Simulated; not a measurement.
# The cost of calculations on CH5AlBBrO

CH5AlBBrO has 10 atoms, and is taken here as neutral and with spin multiplicity 1. A run at the CCSD(T)/def2-TZVPP level (253 basis functions) took 4.4 min, on 4 threads of an Arm Neoverse V1. Every run below took under five minutes.

Neighbour distances include: B–Br 2.01 Å, Al–O 1.87 Å, C–O 1.25 Å, B–C 1.57 Å. Single points, computed with an electronic-structure code. Each run used 4 threads of an Arm Neoverse V1.

| Method | Basis | Energy (hartree) | Correlation energy (hartree) | HOMO–LUMO gap (eV) | Dipole (D) | Wall time | Notes |
| --- | --- | --- | --- | --- | --- | --- | --- |
| LDA | def2-TZVPP (253 functions) | −2952.05708 | – | 2.85 | – | 1.7 s |  |
| revPBE-D4 | def2-TZVPP (253 functions) | −2957.58242 | – | 2.99 | – | 2.8 s |  |
| B97M-V | def2-TZVPP (253 functions) | −2957.35289 | – | 3.55 | – | 13 s |  |
| r²SCAN-D4 | def2-TZVPP (253 functions) | −2957.75995 | – | 3.41 | 2.05 | 7.0 s | also forces |
| HSE06-D4 | def2-TZVPP (253 functions) | −2957.29460 | – | 4.42 | – | 4.7 s |  |
| PBE0-D4 | def2-TZVPP (253 functions) | −2957.30442 | – | 5.20 | – | 4.4 s |  |
| ωB97X-V | def2-TZVPP (253 functions) | −2957.56076 | – | 9.80 | – | 11 s |  |
| PBE-QIDH | def2-TZVPP (253 functions) | −2956.87996 | – | – | – | 8.5 s | 17 frozen orbitals |
| MP2 | ANO-RCC-VTZP (237 functions) | −2988.11426 | −0.81083 | – | – | 11 s | 17 frozen orbitals |
| RPA@PBE | def2-TZVPP (253 functions) | −2956.11132 | −1.41430 | – | – | 7.5 s | 17 frozen orbitals |
| CCSD(T) | def2-TZVPP (253 functions) | −2955.70615 | −0.93807 | – | – | 4.4 min | 17 frozen orbitals |

On like hardware and at like settings, PBE-QIDH/def2-TZVPP took about 5.0 times as long as LDA/def2-TZVPP, RPA@PBE/def2-TZVPP about 4.4 times and CCSD(T)/def2-TZVPP about 160 times. No ratio to LDA/def2-TZVPP is drawn for r²SCAN-D4/def2-TZVPP or MP2/ANO-RCC-VTZP, since the runs differ in settings.

The CCSD(T)/def2-TZVPP run was launched with `dft run in.yaml --threads 4 --pin off --events-out ev --progress --plain --max-ram 10444MiB`.

Each time is the wall time of a single run on a shared host, where other jobs can slow it. The program was a development build of December 2026, and later builds may differ in speed. Unless noted, its times include a search for a lower state from other starts. Results belong to these settings; their convergence is not shown here.
